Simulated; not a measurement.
# What PBE and r²SCAN cost for Li16Nb16HO48

The system is a supercell of composition Li16Nb16HO48. A run at the r²SCAN level (81 atoms, 1×1×1 k mesh) took 34 s, on 8 threads of an Intel Xeon Platinum 8488C (Sapphire Rapids). Every run below took under a minute.

Cell: 81 atoms, edges of 11.101 Å, angles of 55.7°, 10.76 Å³ per atom. Single points with forces, run with an electronic-structure code. Settings: a 1×1×1 k mesh; spin-polarised; total moment held. Each one ran with 8 threads of an Intel Xeon Platinum 8488C (Sapphire Rapids).

| Method | Basis | Gap (eV) | Largest force (eV/Å) | Net moment (μB) | Wall time | Notes |
| --- | --- | --- | --- | --- | --- | --- |
| PBE | PAW (an earlier set), 420 eV | 0.21 | 0.016 | 1.00 | 6.6 s | started from an earlier run |
| r²SCAN | PAW (an earlier set), 500 eV | 0.32 | 0.420 | 1.00 | 34 s |  |

No ratio is drawn from the two times, since the runs differ in settings.

The r²SCAN run was launched with `dft run input.yaml --threads 8 --pin off --max-ram 19783MiB --backend cpu --events-out ev --progress --plain --runs-dir out`.

Each time is the wall time of a single run on a host shared with other jobs, which makes it rough. The program was a development build of December 2026, and later builds may differ in speed. With spin, its times can include a search for a lower state. Gaps lie between the cell's highest filled and lowest empty level on the k mesh. The 1×1×1 mesh is coarse, and a denser one would cost more. The results hold for the settings shown, and need not be converged.
